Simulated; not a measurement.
# C3H5GaMg at 2 levels of theory: results, times and hardware

C3H5GaMg has 10 atoms, and is taken here as neutral and with spin multiplicity 1. A run at the r²SCAN-D4/def2-SVP level (117 basis functions) needed 5.4 s, on 2 threads of an Intel Xeon at 2.5 GHz (Skylake/Cascade Lake). Every run below took under ten seconds.

Neighbour distances include: Mg–Ga 3.22 Å, Ga–C 2.34 to 2.40 Å, Mg–C 2.34 to 2.58 Å, C–C 1.26 to 1.37 Å. Single points, computed with an electronic-structure code. Each run used 2 threads of an Intel Xeon at 2.5 GHz (Skylake/Cascade Lake).

| Method | Basis | Energy (hartree) | HOMO–LUMO gap (eV) | Wall time | Notes |
| --- | --- | --- | --- | --- | --- |
| r²SCAN-D4 | def2-SVP (117 functions) | −2241.63339 | 3.97 | 5.4 s | no search from other starts |
| HF | STO-3G (47 functions) | −2212.87088 | – | 3.6 s |  |

No cost ratio is given, since the runs differ in settings.

The r²SCAN-D4/def2-SVP run was launched with `dft run input.yaml --threads 2 --pin off --max-ram 4350MiB --events-out events.jsonl --progress --plain --runs-dir runs`.

Each time is the wall time of a single run on a shared host, where other jobs can slow it. The program was a development build of December 2026, and later builds may differ in speed. Unless noted, its times include a search for a lower state from other starts. The results hold for the settings shown, and need not be converged.
